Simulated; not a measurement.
# C6H6BF: results and run times by method

C6H6BF (SMILES C=C1C=CC(BF)=C1) has 14 atoms, and is taken here as neutral and with spin multiplicity 1. A run at the CCSD(T)/def2-SVP level (142 basis functions) took 34 s, on 4 threads of an Arm Neoverse V1. Every run below took under a minute.

Neighbour distances include: B–F 1.33 Å, C–C 1.35 to 1.48 Å, B–C 1.54 Å, C–H 1.09 Å. Single points, run with an electronic-structure code. Hardware for each run: 4 threads of an Arm Neoverse V1.
- MP2 (def2-TZVPP, 332 functions; 8 frozen orbitals): 9.6 s; energy −356.25344 hartree, correlation energy −1.27924 hartree
- CCSD(T) (def2-SVP, 142 functions; 8 frozen orbitals): 34 s; energy −355.70119 hartree, correlation energy −1.13123 hartree

No ratio is drawn from the two times, since the runs differ in settings.

Another geometry was used too. Neighbour distances include: B–F 1.32 Å, C–C 1.34 to 1.47 Å, B–C 1.54 Å, C–H 1.07 to 1.08 Å. Single point, run with an electronic-structure code. Settings: def2-SVP (142 functions); no search from other starts. r²SCAN-D4 took 2.0 s on 4 threads of an Arm Neoverse V1. Result: energy −356.48182 hartree.

The CCSD(T)/def2-SVP run was launched with `dft run input.yaml --threads 4 --pin off --max-ram 7830MiB --events-out events.jsonl --progress --plain --runs-dir runs`.

Times are wall-clock times, each measured once on a shared host, where other jobs can slow it. The program was a development build of December 2026, and later builds may differ in speed. Unless noted, its times include a search for a lower state from other starts. Results belong to these settings; their convergence is not shown here.
